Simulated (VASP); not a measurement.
# Ba at 2 levels of theory: results, times and hardware

The system is a sheet of composition Ba. A run at the r²SCAN level (1 atom, 14×14×1 k mesh) took 26 min in VASP, with 1 MPI rank on an Intel Xeon.

Cell: 1 atom, edges of 4.204, 4.209 and 23.800 Å, angles of 90°. Single points, run with VASP 6.6.1. Settings: a 14×14×1 k mesh; no spin polarisation.
- PBE (plane waves to 520 eV with PAW (Ba_sv)): 11 min with 1 MPI rank on an Intel Xeon Platinum 8375C (Ice Lake); no gap
- r²SCAN (plane waves to 440 eV with PAW (Ba_sv)): 26 min with 1 MPI rank on an Intel Xeon; no gap

No ratio is drawn from the two times, since the runs differ in hardware and settings. The time of r²SCAN includes a first step with PBE, which took 4.3 min. A busy host probably lengthened the run of PBE.

Each step of the r²SCAN run was launched with `mpirun -np 1 vasp_std > vasp.out`.

Each time is the wall time of a single run on a host shared with other jobs, which makes it rough. The results hold for the settings shown, and need not be converged.
